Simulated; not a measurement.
Timings for C2H8OSeSi: PBE, CCSD(T) and more

C2H8OSeSi has 13 atoms, and is taken here with a charge of +1 and with spin multiplicity 2. A run at the CCSD(T)/def2-TZVPP level (295 basis functions) needed 35 s, on one NVIDIA H100 GPU and 2 threads of an AMD EPYC 7R13 (Zen 3). Every run below took under a minute.

Neighbour distances include: Si–Se 2.27 Å, Si–O 1.64 Å, Si–C 1.86 Å, C–O 1.41 Å. Single points, computed with an electronic-structure code. Settings: unrestricted. Each run used one NVIDIA H100 GPU and 2 threads of an AMD EPYC 7R13 (Zen 3).

Method     Basis                       Energy (hartree)  Correlation energy (hartree)  Wall time  Notes
PBE-D4     def2-TZVPP (295 functions)  −2846.41644       –                             16 s
r²SCAN-D4  def2-TZVPP (295 functions)  −2846.98970       –                             23 s
B3LYP-D4   def2-TZVPP (295 functions)  −2847.18713       –                             15 s
PBE0-D4    def2-TZVPP (295 functions)  −2846.52903       –                             14 s
ωB97M-V    def2-TZVPP (295 functions)  −2846.87581       –                             12 s
B2PLYP     def2-TZVPP (295 functions)  −2846.48068       –                             7.5 s      17 frozen orbitals
MP2        def2-QZVPP (570 functions)  −2845.24966       −1.29786                      16 s       17 frozen orbitals
CCSD(T)    def2-TZVPP (295 functions)  −2844.92201       −1.03458                      35 s       17 frozen orbitals

No ratio to PBE-D4/def2-TZVPP is drawn for the higher levels, because of different settings or searches for a lower state.

The CCSD(T)/def2-TZVPP run was launched with:
    dft run in.yaml --threads 2 --pin off --events-out ev --progress --plain --max-ram 32768MiB --backend cuda --devices 0, --max-vram 18GiB

Each time is the wall time of a single run on a shared host, where other jobs can slow it. Other jobs may have used the GPU too. The program was a development build of December 2026, and later builds may differ in speed. Unless noted, its times include a search for a lower state from other starts. The results hold for the settings shown, and need not be converged.
